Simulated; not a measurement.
What HF and r²SCAN cost for GaNSO

GaNSO has 4 atoms, and is taken here as neutral and with spin multiplicity 3, which need not be its ground state. A run at the r²SCAN-D4/def2-SVP level (78 basis functions) needed 6.0 s, on 1 thread of an Intel Xeon at 2.5 GHz (Skylake/Cascade Lake).

Neighbour distances: Ga–O 1.97 Å, Ga–N 2.36 Å, N–S 1.57 Å, N–O 1.34 Å. Single points, computed with an electronic-structure code. Settings: unrestricted. Each one ran with 1 thread of an Intel Xeon at 2.5 GHz (Skylake/Cascade Lake).

Method     Basis                    Energy (hartree)  Wall time  Notes
r²SCAN-D4  def2-SVP (78 functions)  −2452.35946       6.0 s      no search from other starts
HF         STO-3G (37 functions)    −2421.64565       30 s

No ratio is drawn from the two times, since the runs differ in settings. ⟨S²⟩ of the unrestricted determinant reaches 3.02, against 2.00 for a pure spin state.

The r²SCAN-D4/def2-SVP run was launched with:
    dft run input.yaml --threads 1 --pin off --max-ram 2610MiB --events-out events.jsonl --progress --plain --runs-dir runs

Each time is the wall time of a single run on a host shared with other jobs, which makes it rough. The program was a development build of December 2026, and later builds may differ in speed. Unless noted, its times include a search for a lower state from other starts. Results belong to these settings; their convergence is not shown here.
